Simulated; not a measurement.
# Timings for CuGa48N48: PBE, HSE06 and more

The system is a supercell of composition CuGa48N48. A run at the HSE06 level (97 atoms, 1×1×1 shifted k mesh) took 1.9 min, on one NVIDIA H100 GPU and 4 threads of an AMD EPYC 7R13 (Zen 3), building on an earlier run.

Cell: 97 atoms, edges of 11.150, 11.150 and 10.487 Å, angles of 90°, 90° and 120°, 11.64 Å³ per atom. Single points with forces, run with an electronic-structure code. Settings: spin-polarised; total moment held. Hardware for each run: one NVIDIA H100 GPU and 4 threads of an AMD EPYC 7R13 (Zen 3).
- PBE (plane waves to 420 eV with PAW (an earlier set); 2×2×2 shifted mesh; started from an earlier run; also populations, field gradients and analysis of states): 32 s; no gap, largest force 0.097 eV/Å, net moment 1.00 μB
- r²SCAN (plane waves to 500 eV with PAW (an earlier set); 1×1×1 shifted mesh): 13 s; gap 0.07 eV, largest force 0.066 eV/Å, net moment 1.00 μB
- HSE06 (plane waves to 420 eV with PAW (an earlier set); 1×1×1 shifted mesh; started from an earlier run; also populations, field gradients and analysis of states): 1.9 min; gap 0.29 eV, largest force 0.123 eV/Å, net moment 1.00 μB

No ratio to PBE is drawn for r²SCAN or HSE06, since the runs differ in settings. At one k point in this cell, the results of HSE06 may be off.

Each time is the wall time of a single run on a shared host, where other jobs can slow it. Other jobs may have used the GPU too. The program was a development build of December 2026, and later builds may differ in speed. With spin, its times can include a search for a lower state. Gaps lie between the cell's highest filled and lowest empty level on the k mesh. The results hold for the settings shown, and need not be converged.
